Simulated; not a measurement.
# Timings for C5H2ClNSe: r²SCAN, CCSD(T) and more

C5H2ClNSe (SMILES N#Cc1cc[se]c1Cl) has 10 atoms, and is taken here as neutral and with spin multiplicity 1. A run at the CCSD(T)/def2-SVP level (144 basis functions) took 57 s, on 2 threads of an Arm Neoverse V2. Every run below took under a minute.

Neighbour distances include: C–Se 1.87 to 1.88 Å, C–Cl 1.71 Å, C–N 1.17 Å, C–C 1.37 to 1.44 Å. Single points, computed with an electronic-structure code. Hardware for each run: 2 threads of an Arm Neoverse V2.

| Method | Basis | Energy (hartree) | Correlation energy (hartree) | Wall time | Notes |
| --- | --- | --- | --- | --- | --- |
| MP2 | def2-TZVPP (304 functions) | −3105.77360 | −1.42884 | 16 s | 20 frozen orbitals |
| CCSD(T) | def2-SVP (144 functions) | −3104.85592 | −1.24562 | 57 s | 20 frozen orbitals |

No cost ratio is given, since the runs differ in settings.

Another geometry was used too. Neighbour distances include: C–Se 1.86 Å, C–Cl 1.70 Å, C–N 1.15 Å, C–C 1.35 to 1.43 Å. Single point, computed with an electronic-structure code. Settings: def2-SVP (144 functions); no search from other starts. r²SCAN-D4 took 3.6 s on 2 threads of an Arm Neoverse V2. Result: energy −3107.40679 hartree, HOMO–LUMO gap 4.00 eV.

The CCSD(T)/def2-SVP run was launched with `dft run input.yaml --threads 2 --pin off --max-ram 5220MiB --events-out events.jsonl --progress --plain --runs-dir runs`.

Times are wall-clock times, each measured once on a host shared with other jobs, which makes it rough. The program was a development build of December 2026, and later builds may differ in speed. Unless noted, its times include a search for a lower state from other starts. Results belong to these settings; their convergence is not shown here.
